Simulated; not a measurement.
In2S3 at 3 levels of theory: results, times and hardware

In2S3 has 5 atoms, and is taken here with a charge of +1 and with spin multiplicity 2. A run at the PBE0-D4/def2-TZVP level (211 basis functions) took 11 s, on 4 threads of an Intel Xeon Platinum 8259CL (Cascade Lake).

Neighbour distances: In–S 2.81 to 2.94 Å, S–S 2.14 Å. Single points, computed with an electronic-structure code. Settings: def2-TZVP (211 functions); unrestricted; no search from other starts; core potential. Each run used 4 threads of an Intel Xeon Platinum 8259CL (Cascade Lake).

Method     Energy (hartree)  Wall time  Notes
PBE-D4     −1574.29445       4.6 s      started from an earlier run
r²SCAN-D4  −1574.83023       9.0 s      started from an earlier run
PBE0-D4    −1574.36058       11 s

No ratio to PBE-D4 is drawn for r²SCAN-D4 or PBE0-D4, because of different settings or a start from an earlier run.

The PBE0-D4 run was launched with:
    dft run in.yaml --threads 4 --pin off --events-out ev --progress --plain --max-ram 4787MiB

Times are wall-clock times, each measured once on a host shared with other jobs, which makes it rough. The program was a development build of December 2026, and later builds may differ in speed. Results belong to these settings; their convergence is not shown here.
